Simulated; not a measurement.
# VSe2: results and run times by method

VSe2 has 3 atoms, and is taken here as neutral and with spin multiplicity 2. A run at the RPA@PBE/def2-TZVP level (141 basis functions) took 14 s, on 2 threads of an AMD EPYC 7R43 (Zen 3), building on an earlier run. Every run below took under five minutes.

Neighbour distances: V–Se 2.18 Å. Single points, run with an electronic-structure code. Settings: def2-TZVP (141 functions); unrestricted; no search from other starts; started from an earlier run. Hardware for each run: 2 threads of an AMD EPYC 7R43 (Zen 3).

| Method | Energy (hartree) | Correlation energy (hartree) | Dipole (D) | Wall time | Notes |
| --- | --- | --- | --- | --- | --- |
| PBE-D4 | −5746.23620 | – | 4.14 | 12 s | also forces |
| revPBE-D4 | −5746.68634 | – | – | 9.5 s |  |
| r²SCAN-D4 | −5747.11255 | – | 4.52 | 26 s | also forces |
| B3LYP-D4 | −5747.23727 | – | – | 24 s |  |
| HSE06-D4 | −5746.36352 | – | – | 24 s |  |
| PBE0-D4 | −5746.36423 | – | – | 20 s |  |
| B2PLYP | −5746.18205 | – | – | 2.0 min | 23 frozen orbitals |
| MP2 | −5743.42670 | −0.81680 | – | 36 s | 23 frozen orbitals |
| RPA@PBE | −5743.88280 | −1.47146 | – | 14 s | 23 frozen orbitals |

No ratio to PBE-D4 is drawn for the higher levels, because of different settings or a start from an earlier run. ⟨S²⟩ of the unrestricted determinant reaches 2.58, against 0.75 for a pure spin state.

The RPA@PBE run was launched with `dft run in.yaml --threads 2 --pin off --events-out ev --progress --plain --max-ram 4352MiB`.

Times are wall-clock times, each measured once on a shared host, where other jobs can slow it. The times of the program are those of a development build of December 2026. The results hold for the settings shown, and need not be converged.
